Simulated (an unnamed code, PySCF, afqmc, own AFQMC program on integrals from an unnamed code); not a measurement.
# BHO: results and run times by method

BHO has 3 atoms, and is taken here as neutral and with spin multiplicity 1. A run at the AFQMC/HF/cc-pVQZ level (140 basis functions) finished in afqmc, on one NVIDIA H100 GPU and 2 threads of an AMD EPYC 7R13 (Zen 3), building on an earlier run.

Neighbour distances: B–O 1.20 Å, B–H 1.17 Å. The geometry need not be a minimum. Single points, run with the unnamed code.

| Method | Basis | Energy (hartree) | Correlation energy (hartree) | HOMO–LUMO gap (eV) | Wall time | Hardware | Notes |
| --- | --- | --- | --- | --- | --- | --- | --- |
| PBE | 6-31G (20 functions) | −100.55454 | – | 8.41 | 0.27 s | 1 thread, Intel Xeon Platinum 8375C (Ice Lake) |  |
| revPBE | 6-31G (20 functions) | −100.64708 | – | – | 0.24 s | 1 thread, Intel Xeon Platinum 8375C (Ice Lake) |  |
| B97M-V | 6-31G (20 functions) | −100.65781 | – | – | 0.97 s | 1 thread, Intel Xeon Platinum 8375C (Ice Lake) |  |
| r²SCAN | 6-31G (20 functions) | −100.61653 | – | – | 0.66 s | 1 thread, Arm Neoverse V1 |  |
| HF | 6-31G (20 functions) | −100.11840 | – | – | 0.21 s | 1 thread, Intel Xeon Platinum 8375C (Ice Lake) | unrestricted |
| B3LYP | 6-31G (20 functions) | −100.67957 | – | – | 0.33 s | 1 thread, Intel Xeon Platinum 8375C (Ice Lake) |  |
| PBE0 | 6-31G (20 functions) | −100.55239 | – | 11.01 | 0.27 s | 1 thread, Arm Neoverse V1 |  |
| ωB97M-V | 6-31G (20 functions) | −100.64034 | – | 15.72 | 0.99 s | 1 thread, Arm Neoverse V1 |  |
| B2PLYP | 6-31G (20 functions) | −100.55857 | – | – | 0.51 s | 1 thread, Intel Xeon Platinum 8375C (Ice Lake) | 2 frozen orbitals |
| MP2 | 6-31G (20 functions) | −100.31098 | −0.19258 | – | 0.12 s | 1 thread, Intel Xeon Platinum 8375C (Ice Lake) | 2 frozen orbitals |
| RPA@PBE | 6-31G (20 functions) | −100.38738 | −0.28312 | – | 0.39 s | 1 thread, Intel Xeon Platinum 8375C (Ice Lake) | 2 frozen orbitals |
| FIC-NEVPT4(SD)(4,8) | 6-31G (20 functions) | −100.31743 | – | – | 2.6 s | 1 thread, Intel Xeon Platinum 8375C (Ice Lake) |  |
| SC-NEVPT2(2,2) | 6-31G (20 functions) | −100.31118 | – | – | 0.21 s | 1 thread, Intel Xeon Platinum 8375C (Ice Lake) | frozen core |
| CCSD(T) | 6-31G (20 functions) | −100.31851 | −0.20011 | – | 0.18 s | 1 thread, Arm Neoverse V1 | 2 frozen orbitals |
| CCSD(T) | def2-QZVPP (144 functions) | −100.58347 | −0.36997 | – | 2.6 s | 1 × NVIDIA H100 + 1 thread, AMD EPYC 7R13 (Zen 3) | 2 frozen orbitals |
| BCCD(T) | 6-31G (20 functions) | −100.31862 | −0.20023 | – | 0.45 s | 1 thread, Intel Xeon Platinum 8375C (Ice Lake) | 2 frozen orbitals |
| CCSDT | cc-pVDZ (33 functions) | −100.46257 | −0.28847 | – | 6.5 s | 1 thread, Arm Neoverse V1 | no frozen orbitals; unrestricted |
| CCSDT(Q) | 6-31G (20 functions) | −100.31978 | −0.20138 | – | 1.4 s | 1 thread, Intel Xeon Platinum 8375C (Ice Lake) | 2 frozen orbitals |
| CCSDTQ | 6-31G (20 functions) | −100.31963 | −0.20123 | – | 11 s | 1 thread, Intel Xeon Platinum 8375C (Ice Lake) | 2 frozen orbitals |
| full CI | 6-31G (20 functions) | −100.31964 | – | – | 1.7 min | 1 thread, Intel Xeon Platinum 8375C (Ice Lake) | 2 frozen orbitals |

With matching settings and hardware, CCSDTQ/6-31G took about 4.0 times as long as FIC-NEVPT4(SD)(4,8)/6-31G, and full CI/6-31G about 39 times. No ratio to FIC-NEVPT4(SD)(4,8)/6-31G is drawn for some of the others, because of different hardware or settings or a very short run. CCSDTQ/6-31G lies 1.12 millihartree below CCSD(T)/6-31G.

The geometry is the same as above. Single points, computed with afqmc (an in-house AFQMC program). Settings: 10 correlated electrons; integrals made beforehand.

| Method | Basis | Energy (hartree) | Hardware | Notes |
| --- | --- | --- | --- | --- |
| AFQMC/HF | cc-pVDZ (33 functions) | −100.46733 | 1 thread, Intel Xeon Platinum 8488C (Sapphire Rapids) | phaseless, with the HF trial state; statistical error 2.24 millihartree |
| AFQMC/HF | cc-pVQZ (140 functions) | −100.58722 | 1 × NVIDIA H100 + 2 threads, AMD EPYC 7R13 (Zen 3) | phaseless, with the HF trial state; statistical error 1.24 millihartree |

Neighbour distances: B–O 1.20 Å, B–H 1.17 Å. NMR calculations, run with PySCF 2.14.0 (with in-house routines). Settings: pcSseg-2 (86 functions); density fitting. Hardware for each run: 1 thread of an Arm Neoverse V2.

| Method | Mean H shielding (ppm) | HOMO–LUMO gap (eV) |
| --- | --- | --- |
| KT3 | 29.34 | 7.92 |
| B97-2 | 29.30 | 10.02 |

The AFQMC/HF/cc-pVQZ run was launched with `afqmc ham --method phaseless --trial hf --walkers 400 --populations 10 --least-time 40 --time-step 0.005 --steps-per-block 20 --equilibration-blocks 112 --max-blocks 4000 --target-error 0.0009500000000000001 --factor-cut 1e-05 --seed 4336 --taylor-order 6`.

Times are wall-clock times, each measured once on a shared host, where other jobs can slow it. Other jobs may have used the GPU too. The times of the unnamed code are those of a development build of December 2026. Unless noted, its times include a search for a lower state from other starts. Results belong to these settings; their convergence is not shown here.
